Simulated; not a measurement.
# Ga48N47Cl at 3 levels of theory: results, times and hardware

The system is a supercell of composition Ga48N47Cl with a charge of +1 per cell. A run at the HSE06 level (96 atoms, 1×1×1 shifted k mesh) needed 83 s, on one NVIDIA H100 GPU and 4 threads of an AMD EPYC 7R13 (Zen 3), building on an earlier run. Every run below took under five minutes.

Cell: 96 atoms, edges of 11.150, 11.150 and 10.487 Å, angles of 90°, 90° and 120°, 11.76 Å³ per atom. Single points with forces, run with an electronic-structure code. Settings: spin-polarised; total moment held. Hardware for each run: one NVIDIA H100 GPU and 4 threads of an AMD EPYC 7R13 (Zen 3).
- PBE (plane waves to 420 eV with PAW (an earlier set); 2×2×2 shifted mesh; started from an earlier run; also populations, field gradients and analysis of states): 29 s; no gap, largest force 0.028 eV/Å, net moment 1.00 μB
- r²SCAN (plane waves to 500 eV with PAW (an earlier set); 1×1×1 shifted mesh): 4.8 s; gap 0.06 eV, largest force 0.095 eV/Å, net moment 1.00 μB
- HSE06 (plane waves to 420 eV with PAW (an earlier set); 1×1×1 shifted mesh; started from an earlier run; also populations, field gradients and analysis of states): 83 s; gap 0.26 eV, largest force 0.135 eV/Å, net moment 1.00 μB

No ratio to PBE is drawn for r²SCAN or HSE06, since the runs differ in settings. At one k point in this cell, the results of HSE06 may be off.

Each time is the wall time of a single run on a host shared with other jobs, which makes it rough. Other jobs may have used the GPU too. The times of the program are those of a development build of December 2026. With spin, its times can include a search for a lower state. Gaps lie between the cell's highest filled and lowest empty level on the k mesh. The results hold for the settings shown, and need not be converged.
